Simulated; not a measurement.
Timings for C4H6F2Ge: LDA, CCSD(T) and more

C4H6F2Ge (SMILES C=[CH][Ge]([F])([F])[CH]=C) has 13 atoms, and is taken here as neutral and with spin multiplicity 1. A run at the CCSD(T)/def2-SVP level (146 basis functions) finished in 31 s, on 8 threads of an AMD EPYC. Every run below took under a minute.

Neighbour distances: Ge–F 1.73 Å, Ge–C 1.92 Å, C–C 1.33 Å, C–H 1.09 Å. Single points, computed with an electronic-structure code. Hardware for each run: 8 threads of an AMD EPYC.

Method     Basis                       Energy (hartree)  Correlation energy (hartree)  HOMO–LUMO gap (eV)  Dipole (D)  Wall time  Notes
LDA        def2-TZVPP (318 functions)  −2427.02264       –                             5.18                –           3.2 s
revPBE-D4  def2-TZVPP (318 functions)  −2432.66789       –                             5.38                –           3.8 s
B97M-V     def2-TZVPP (318 functions)  −2432.46177       –                             5.88                –           11 s
r²SCAN-D4  def2-TZVPP (318 functions)  −2432.73236       –                             5.81                3.90        7.0 s      also forces
HSE06-D4   def2-TZVPP (318 functions)  −2432.25937       –                             6.79                –           7.0 s
LC-ωPBE    def2-TZVPP (318 functions)  −2432.42049       –                             12.67               –           5.5 s
PBE0-D4    def2-TZVPP (318 functions)  −2432.27658       –                             7.58                –           5.5 s
B2PLYP     def2-TZVPP (318 functions)  −2432.30477       –                             –                   –           11 s       15 frozen orbitals
MP2        def2-TZVPP (318 functions)  −2430.79719       −1.38696                      –                   –           9.1 s      15 frozen orbitals
RPA@PBE    def2-TZVPP (318 functions)  −2431.48416       −2.16877                      –                   –           11 s       15 frozen orbitals
CCSD(T)    def2-SVP (146 functions)    −2429.90564       −1.19373                      –                   –           31 s       15 frozen orbitals

On like hardware and at like settings, B2PLYP/def2-TZVPP took about 3.5 times as long as LDA/def2-TZVPP, MP2/def2-TZVPP about 2.8 times and RPA@PBE/def2-TZVPP about 3.5 times. No ratio to LDA/def2-TZVPP is drawn for r²SCAN-D4/def2-TZVPP or CCSD(T)/def2-SVP, since the runs differ in settings.

The CCSD(T)/def2-SVP run was launched with:
    dft run in.yaml --threads 8 --pin off --events-out ev --progress --plain --max-ram 20889MiB

Times are wall-clock times, each measured once on a host shared with other jobs, which makes it rough. The times of the program are those of a development build of December 2026. Unless noted, its times include a search for a lower state from other starts. The results hold for the settings shown, and need not be converged.
